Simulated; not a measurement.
# BaCd3Se4 at 2 levels of theory: results, times and hardware

The system is a crystal of composition BaCd3Se4. A run at the r²SCAN level (8 atoms, 6×6×6 k mesh) finished in 6.2 min, on 1 thread of an AMD EPYC 9R45 (Zen 5). Every run below took under ten minutes.

Cell: 8 atoms, space group Amm2, edges of 4.482, 13.214 and 13.214 Å, angles of 18.7°, 90° and 90°, 31.40 Å³ per atom. Single points, run with an electronic-structure code. Settings: a 6×6×6 k mesh; no spin polarisation. Each run used 1 thread of an AMD EPYC 9R45 (Zen 5).
- PBE (plane waves to 420 eV with PAW; started from an earlier run; also analysis of states): 51 s; gap 0.68 eV
- r²SCAN (plane waves to 500 eV with PAW; also forces, stress, bands on a path, DOS, Bader charges, populations and fields on a grid): 6.2 min; gap 1.10 eV, pressure −1.1 GPa, largest force 0.136 eV/Å

No ratio is drawn from the two times, since the runs differ in settings.

The r²SCAN run was launched with `dft run input.yaml --threads 1 --pin off --max-ram 2560MiB --backend cpu --events-out ev --progress --plain --runs-dir out`.

Each time is the wall time of a single run on a shared host, where other jobs can slow it. The program was a development build of December 2026, and later builds may differ in speed. Gaps are read on the k mesh, which can miss the band edges. Results belong to these settings; their convergence is not shown here.
